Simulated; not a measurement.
# The cost of calculations on Nb4O10

Nb4O10 has 14 atoms, and is taken here as neutral and with spin multiplicity 3, which need not be its ground state. A run at the PBE0-D4/def2-SVP level (264 basis functions) took 79 s, on 4 threads of an Intel Xeon 6975P-C (Granite Rapids).

Neighbour distances: Nb–Nb 3.38 Å, Nb–O 1.72 to 1.94 Å. Single points, computed with an electronic-structure code. Settings: def2-SVP (264 functions); unrestricted; no search from other starts; core potential. Each one ran with 4 threads of an Intel Xeon 6975P-C (Granite Rapids).

| Method | Energy (hartree) | Wall time | Notes |
| --- | --- | --- | --- |
| PBE-D4 | −979.76887 | 78 s | started from an earlier run |
| r²SCAN-D4 | −980.14868 | 2.6 min | started from an earlier run |
| PBE0-D4 | −979.46741 | 79 s |  |

No ratio to PBE-D4 is drawn for r²SCAN-D4 or PBE0-D4, because of different settings or a start from an earlier run.

The PBE0-D4 run was launched with `dft run in.yaml --threads 4 --pin off --events-out ev --progress --plain --max-ram 6963MiB`.

Times are wall-clock times, each measured once on a host shared with other jobs, which makes it rough. The program was a development build of December 2026, and later builds may differ in speed. Results belong to these settings; their convergence is not shown here.
